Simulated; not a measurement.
Timings for TaRu: PBE and r²SCAN

The system is a crystal of composition TaRu. A relaxation of cell and atoms at the r²SCAN level (2 atoms, 6×6×6 k mesh) needed 39 s, on 1 thread of an Arm Neoverse V2. Every run below took under a minute.

Starting cell: 2 atoms, space group P-6m2, edges of 3.312, 3.312 and 3.230 Å, angles of 90°, 90° and 120°, 15.34 Å³ per atom. Relaxations of cell and atoms, run with an electronic-structure code. Settings: a 6×6×6 k mesh; no spin polarisation.

Method  Basis        Relaxed volume (Å³/atom)  Gap (eV)  Wall time  Hardware
PBE     PAW, 420 eV  18.33                     none      23 s       1 thread, Intel Xeon Platinum 8259CL (Cascade Lake)
r²SCAN  PAW, 500 eV  18.03                     none      39 s       1 thread, Arm Neoverse V2

No ratio is drawn from the two times, since the runs differ in hardware and settings.

The r²SCAN run was launched with:
    dft run input.yaml --threads 1 --pin off --max-ram 3072MiB --backend cpu --events-out ev --progress --plain --runs-dir out

Each time is the wall time of a single run on a host shared with other jobs, which makes it rough. The times of the program are those of a development build of December 2026. The results hold for the settings shown, and need not be converged.
